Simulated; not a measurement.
# C4H5ClN2S: results and run times by method

C4H5ClN2S (SMILES NCc1sncc1Cl) has 13 atoms, and is taken here as neutral and with spin multiplicity 1. A run at the r²SCAN-D4/def2-SVP level (145 basis functions) needed 2.2 s, on 4 threads of an Arm Neoverse V1. Every run below took under ten seconds.

Neighbour distances include: C–Cl 1.72 Å, N–S 1.63 Å, C–S 1.72 Å, C–N 1.30 to 1.45 Å. Single points, run with an electronic-structure code. Hardware for each run: 4 threads of an Arm Neoverse V1.

| Method | Basis | Energy (hartree) | Wall time | Notes |
| --- | --- | --- | --- | --- |
| r²SCAN-D4 | def2-SVP (145 functions) | −1122.63934 | 2.2 s | no search from other starts |
| HF | STO-3G (53 functions) | −1107.72610 | 0.26 s |  |

No ratio is drawn from the two times, since the runs differ in settings.

The r²SCAN-D4/def2-SVP run was launched with `dft run input.yaml --threads 4 --pin off --max-ram 7830MiB --events-out events.jsonl --progress --plain --runs-dir runs`.

Each time is the wall time of a single run on a host shared with other jobs, which makes it rough. The program was a development build of December 2026, and later builds may differ in speed. Unless noted, its times include a search for a lower state from other starts. The results hold for the settings shown, and need not be converged.
